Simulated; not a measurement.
CH7BN2Si2: results and run times by method

CH7BN2Si2 (SMILES BN([SiH3])[SiH2]C#N) has 13 atoms, and is taken here as neutral and with spin multiplicity 1. A run at the CCSD(T)/def2-SVP level (127 basis functions) needed 39 s, on 2 threads of an Intel Xeon at 2.5 GHz (Skylake/Cascade Lake).

Neighbour distances include: Si–N 1.75 to 1.78 Å, Si–C 1.86 Å, C–N 1.16 Å, B–N 1.42 Å. Single points, computed with an electronic-structure code. Hardware for each run: 2 threads of an Intel Xeon at 2.5 GHz (Skylake/Cascade Lake).

Method   Basis                       Energy (hartree)  Correlation energy (hartree)  Wall time  Notes
MP2      def2-TZVPP (306 functions)  −754.45077        −0.88907                      36 s       14 frozen orbitals
CCSD(T)  def2-SVP (127 functions)    −753.95978        −0.81045                      39 s       14 frozen orbitals

No ratio is drawn from the two times, since the runs differ in settings.

Another geometry was used too. Neighbour distances include: Si–N 1.75 to 1.76 Å, Si–C 1.87 Å, C–N 1.15 Å, B–N 1.41 Å. Single point, run with an electronic-structure code. Settings: def2-SVP (127 functions); no search from other starts. r²SCAN-D4 took 6.3 s on 2 threads of an Intel Xeon at 2.5 GHz (Skylake/Cascade Lake). Result: energy −755.21978 hartree, HOMO–LUMO gap 6.38 eV.

The CCSD(T)/def2-SVP run was launched with:
    dft run input.yaml --threads 2 --pin off --max-ram 5220MiB --events-out events.jsonl --progress --plain --runs-dir runs

Times are wall-clock times, each measured once on a host shared with other jobs, which makes it rough. The times of the program are those of a development build of December 2026. Unless noted, its times include a search for a lower state from other starts. Results belong to these settings; their convergence is not shown here.
